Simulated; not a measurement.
# Sn5Ge4H16 at 3 levels of theory: results, times and hardware

Sn5Ge4H16 has 25 atoms, and is taken here as neutral and with spin multiplicity 1. A run at the PBE0-D4/def2-SVP level (338 basis functions) needed 43 s, on 4 threads of an Arm Neoverse V1, building on an earlier run.

Neighbour distances include: Sn–Sn 2.80 to 2.81 Å, Sn–Ge 2.63 to 2.64 Å, Ge–Ge 2.45 Å, Sn–H 1.73 to 1.74 Å. Single points, run with an electronic-structure code. Settings: def2-SVP (338 functions); no search from other starts; core potential; started from an earlier run. Each run used 4 threads of an Arm Neoverse V1.

| Method | Energy (hartree) | HOMO–LUMO gap (eV) | Dipole (D) | Wall time | Notes |
| --- | --- | --- | --- | --- | --- |
| PBE-D4 | −9386.89248 | 4.31 | 0.06 | 19 s | also forces |
| r²SCAN-D4 | −9388.56031 | 4.75 | – | 33 s |  |
| PBE0-D4 | −9387.18673 | 6.00 | – | 43 s |  |

No ratio to PBE-D4 is drawn for r²SCAN-D4 or PBE0-D4, since the runs differ in settings.

The PBE0-D4 run was launched with `dft run in.yaml --threads 4 --pin off --events-out ev --progress --plain --max-ram 6963MiB`.

Times are wall-clock times, each measured once on a host shared with other jobs, which makes it rough. The program was a development build of December 2026, and later builds may differ in speed. Results belong to these settings; their convergence is not shown here.
